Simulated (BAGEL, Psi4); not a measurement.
# B2NH3F at 4 levels of theory: results, times and hardware

B2NH3F has 7 atoms, and is taken here with a charge of +1 and with spin multiplicity 1. A run at the B3LYP/aug-cc-pVDZ level (119 basis functions) finished in 8.4 s in BAGEL, on 1 thread of an AMD EPYC 9R45 (Zen 5).

Neighbour distances: B–F 1.33 Å, B–N 1.32 to 1.37 Å, B–H 1.18 Å. Single points, computed with BAGEL 1.2.2. Settings: aug-cc-pVDZ (119 functions); density fitting with qzvpp-jkfit. Hardware for each run: 1 thread of an AMD EPYC 9R45 (Zen 5).

| Method | Energy (hartree) | HOMO–LUMO gap (eV) | Wall time |
| --- | --- | --- | --- |
| HF | −204.68546 | 11.62 | 1.2 s |
| B3LYP | −205.78145 | 3.28 | 8.4 s |
| PBE0 | −205.53160 | 3.70 | 8.7 s |

No ratio to HF is drawn for B3LYP or PBE0, because of a very short run.

Another geometry was used too. Neighbour distances: B–F 1.34 Å, B–N 1.36 to 1.40 Å, B–H 1.21 to 1.22 Å. Single point, computed with Psi4 1.11. Settings: cc-pVDZ (71 functions); density fitting. r²SCAN took 9.9 s on 1 thread of an Intel Xeon Platinum 8559C (Emerald Rapids). Result: energy −205.66979 hartree, HOMO–LUMO gap 2.00 eV.

The B3LYP/aug-cc-pVDZ run was launched with `BAGEL_NUM_THREADS=1 BAGEL calc.json > calc.out`.

Each time is the wall time of a single run on a host shared with other jobs, which makes it rough. Results belong to these settings; their convergence is not shown here.
